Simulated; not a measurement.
# The cost of calculations on WH7OF

WH7OF has 10 atoms, and is taken here as neutral and with spin multiplicity 1. A geometry optimisation at the r²SCANh/def2-SVP level (95 basis functions) needed 2.2 min, on 2 threads of an Intel Xeon Platinum 8488C (Sapphire Rapids). Every run below took under five minutes.

Neighbour distances at the start include: W–F 1.90 Å, W–O 1.92 Å, W–H 1.68 to 1.69 Å, O–H 0.96 Å. No bond of normal length joins WH5OF and H2, which come within 2.22 Å. Geometry optimisation, computed with an electronic-structure code. Settings: def2-SVP (95 functions); core potential. r²SCANh took 2.2 min on 2 threads of an Intel Xeon Platinum 8488C (Sapphire Rapids). Result: energy −246.10197 hartree, dipole 3.48 D.

Neighbour distances at the start include: W–F 1.87 Å, W–O 1.84 Å, W–H 1.70 to 1.78 Å, O–H 0.97 Å. No bond of normal length joins WH5OF and H2, which come within 2.13 Å. Geometry optimisation, run with an electronic-structure code. Settings: def2-SVP (95 functions); core potential. BLYP took 49 s on 2 threads of an Arm Neoverse V1. Result: energy −246.15493 hartree, dipole 4.65 D.

The r²SCANh run was launched with `dft run input.yaml --threads 2 --pin off --max-ram 3072MiB --backend cpu --events-out ev --progress --plain --runs-dir out`.

Times are wall-clock times, each measured once on a host shared with other jobs, which makes it rough. The program was a development build of December 2026, and later builds may differ in speed. Unless noted, its times include a search for a lower state from other starts. The results hold for the settings shown, and need not be converged.
